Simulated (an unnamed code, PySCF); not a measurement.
# C6H5FSi: results and run times by method

C6H5FSi (SMILES C#CC1=C(F)C=C[SiH2]1) has 13 atoms, and is taken here as neutral and with spin multiplicity 1.

Neighbour distances include: Si–C 1.89 to 1.90 Å, C–F 1.35 Å, C–C 1.20 to 1.45 Å, Si–H 1.46 Å. Single points, computed with the unnamed code. Each run used 2 threads of an Intel Xeon 6975P-C (Granite Rapids).

| Method | Basis | Energy (hartree) | HOMO–LUMO gap (eV) | Wall time | Notes |
| --- | --- | --- | --- | --- | --- |
| r²SCAN-D4 | def2-SVP (141 functions) | −620.32925 | 2.85 | 1.6 s | no search from other starts |
| HF | STO-3G (49 functions) | −610.85466 | – | 0.22 s |  |

No ratio is drawn from the two times, since the runs differ in settings.

Neighbour distances include: Si–C 1.89 to 1.90 Å, C–F 1.35 Å, C–C 1.20 to 1.45 Å, Si–H 1.46 Å. NMR calculation with field gradients, a triplet excitation and fields on a grid, run with PySCF 2.14.0 (with in-house routines). Settings: pcSseg-1 (168 functions); density fitting; PBE0. Result: mean C shielding 61.7 ppm, mean H shielding 26.51 ppm, HOMO–LUMO gap 4.41 eV.

The r²SCAN-D4/def2-SVP run was launched with `dft run input.yaml --threads 2 --pin off --max-ram 5220MiB --events-out events.jsonl --progress --plain --runs-dir runs`.

Times are wall-clock times, each measured once on a host shared with other jobs, which makes it rough. The unnamed code was a development build of December 2026, and later builds may differ in speed. Unless noted, its times include a search for a lower state from other starts. Results belong to these settings; their convergence is not shown here.
